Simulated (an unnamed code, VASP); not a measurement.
# ZrCu14 at 2 levels of theory: results, times and hardware

The system is a slab of composition ZrCu14. A relaxation of the atoms at the r²SCAN level (15 atoms, 6×6×1 k mesh) took 54 s in the unnamed code, on 4 threads of an Intel Xeon 6975P-C (Granite Rapids).

Starting cell: 15 atoms, edges of 4.383, 4.383 and 20.265 Å, angles of 90°, 90° and 120°. Relaxation of the atoms, run with the unnamed code. Settings: plane waves to 500 eV with PAW (an earlier set); a 6×6×1 k mesh; no spin polarisation. r²SCAN took 54 s on 4 threads of an Intel Xeon 6975P-C (Granite Rapids). Result: no gap.

Another structure of this composition, at the start: 15 atoms, edges of 4.445, 4.445 and 20.381 Å, angles of 90°, 90° and 120°. Relaxation of the atoms, run with VASP 6.6.1. Settings: plane waves to 520 eV with PAW (Cu, Zr_sv); a 9×9×1 k mesh; no spin polarisation; PBE. Result: no gap.

The r²SCAN run was launched with `dft run input.yaml --threads 4 --pin off --max-ram 10240MiB --backend cpu --events-out ev --progress --plain --runs-dir out`.

Times are wall-clock times, each measured once on a shared host, where other jobs can slow it. The times of the unnamed code are those of a development build of December 2026. The results hold for the settings shown, and need not be converged.
